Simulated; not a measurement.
The cost of calculations on Nb3PbS6

The system is a crystal of composition Nb3PbS6. A run at the r²SCAN level (20 atoms, 7×7×3 k mesh) finished in 2.1 min, on 1 thread of an Arm Neoverse V2. Every run below took under five minutes.

Cell: 20 atoms, space group P6_3/mcm, edges of 5.865, 5.865 and 14.876 Å, angles of 90°, 90° and 120°, 22.16 Å³ per atom. Single points with forces and stress, computed with an electronic-structure code. Settings: no spin polarisation.

Method  Basis        k mesh  Gap (eV)  Pressure (GPa)  Largest force (eV/Å)  Wall time  Hardware                   Notes
PBE     PAW, 420 eV  3×3×2   none      −0.3            0.048                 23 s       1 thread, Arm Neoverse V1
r²SCAN  PAW, 500 eV  7×7×3   none      −1.1            0.161                 2.1 min    1 thread, Arm Neoverse V2  also populations and field gradients

No cost ratio is given, since the runs differ in hardware and settings.

The r²SCAN run was launched with:
    dft run input.yaml --threads 1 --pin off --max-ram 2560MiB --backend cpu --events-out ev --progress --plain --runs-dir out

Each time is the wall time of a single run on a host shared with other jobs, which makes it rough. The program was a development build of December 2026, and later builds may differ in speed. Results belong to these settings; their convergence is not shown here.
